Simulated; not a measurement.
# Timings for C5H8O3: r²SCAN, CCSD(T) and more

C5H8O3 (SMILES CCOC1=C(O)CO1) has 16 atoms, and is taken here as neutral and with spin multiplicity 1. A run at the CCSD(T)/def2-SVP level (152 basis functions) took 2.0 min, on 2 threads of an Arm Neoverse V1. Every run below took under five minutes.

Neighbour distances: C–O 1.33 to 1.47 Å, C–C 1.35 to 1.51 Å, O–H 0.97 Å, C–H 1.10 to 1.11 Å. Single points, computed with an electronic-structure code. Each one ran with 2 threads of an Arm Neoverse V1.
- MP2 (def2-TZVPP, 360 functions; 8 frozen orbitals): 24 s; energy −420.18638 hartree, correlation energy −1.52758 hartree
- CCSD(T) (def2-SVP, 152 functions; 8 frozen orbitals): 2.0 min; energy −419.49000 hartree, correlation energy −1.32261 hartree

No cost ratio is given, since the runs differ in settings.

Another geometry was used too. Neighbour distances: C–O 1.33 to 1.44 Å, C–C 1.34 to 1.52 Å, O–H 0.96 Å, C–H 1.09 to 1.10 Å. Single point, run with an electronic-structure code. Settings: def2-SVP (152 functions); no search from other starts. r²SCAN-D4 took 4.5 s on 2 threads of an Arm Neoverse V1. Result: energy −420.38166 hartree, HOMO–LUMO gap 5.15 eV.

The CCSD(T)/def2-SVP run was launched with `dft run input.yaml --threads 2 --pin off --max-ram 5220MiB --events-out events.jsonl --progress --plain --runs-dir runs`.

Times are wall-clock times, each measured once on a host shared with other jobs, which makes it rough. The program was a development build of December 2026, and later builds may differ in speed. Unless noted, its times include a search for a lower state from other starts. Results belong to these settings; their convergence is not shown here.
